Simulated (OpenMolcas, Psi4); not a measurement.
# InHCl2: results and run times by method

InHCl2 has 4 atoms, and is taken here with a charge of −1 and with spin multiplicity 2.

Neighbour distances: In–Cl 2.29 Å, In–H 1.71 Å. Single points, run with OpenMolcas 26.06. Settings: def2-SVPD (94 functions); unrestricted; core potential. Each run used 1 thread of an Arm Neoverse V1.

| Method | Energy (hartree) | Wall time |
| --- | --- | --- |
| BLYP | −1110.89412 | 54 s |
| PBE | −1110.57591 | 62 s |
| M06-L | −1111.09740 | 61 s |
| r²SCAN | −1110.97360 | 53 s |
| HF | −1108.60505 | 16 s |
| B3LYP | −1111.05228 | 40 s |
| BHLYP | −1110.87662 | 41 s |
| PBE0 | −1110.65534 | 39 s |

With matching settings and hardware, r²SCAN took about 0.86 times as long as PBE, and PBE0 about 0.63 times. A ratio under one can come from fewer iterations or a quieter host. The highest filled level lies above zero in at least one run, where the extra charge is then held only by the finite basis.

The geometry is the same as above. Single points, run with Psi4 1.11. Settings: def2-SVPD (94 functions); unrestricted; core potential. Each run used 1 thread of an Intel Xeon Platinum 8175M (Skylake).

| Method | Energy (hartree) | Notes |
| --- | --- | --- |
| M06-2X | −1110.85185 |  |
| B2PLYP | −1110.38600 | 14 frozen orbitals; density fitting for correlation |

The highest filled level lies above zero in at least one run, where the extra charge is then held only by the finite basis.

The B2PLYP run was launched with `python run.py`.

Times are wall-clock times, each measured once on a host shared with other jobs, which makes it rough. The results hold for the settings shown, and need not be converged.
